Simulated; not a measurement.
What PBE and CCSD(T) cost for CH2SSi

CH2SSi has 5 atoms, and is taken here as neutral and with spin multiplicity 1. A run at the CCSD(T)/def2-TZVPP level (143 basis functions) took 15 s, on 2 threads of an Arm Neoverse N1.

Neighbour distances include: Si–S 2.35 Å, C–S 1.78 Å, Si–C 1.71 Å, S–H 1.36 Å. Single points, computed with an electronic-structure code. Settings: def2-TZVPP (143 functions). Each one ran with 2 threads of an Arm Neoverse N1.

Method     Energy (hartree)  Correlation energy (hartree)  HOMO–LUMO gap (eV)  Wall time  Notes
PBE-D4     −726.59549        –                             –                   1.8 s
r²SCAN-D4  −726.87778        –                             –                   4.5 s
B3LYP-D4   −727.00068        –                             –                   2.8 s
PBE0-D4    −726.65127        –                             5.25                2.7 s
ωB97M-V    −726.90067        –                             –                   9.0 s
CCSD(T)    −725.94744        −0.50061                      –                   15 s       11 frozen orbitals

With matching settings and hardware, r²SCAN-D4 took about 2.5 times as long as PBE-D4, ωB97M-V about 5.1 times and CCSD(T) about 8.3 times.

The CCSD(T) run was launched with:
    dft run in.yaml --threads 2 --pin off --events-out ev --progress --plain --max-ram 4352MiB

Each time is the wall time of a single run on a host shared with other jobs, which makes it rough. The program was a development build of December 2026, and later builds may differ in speed. Unless noted, its times include a search for a lower state from other starts. The results hold for the settings shown, and need not be converged.
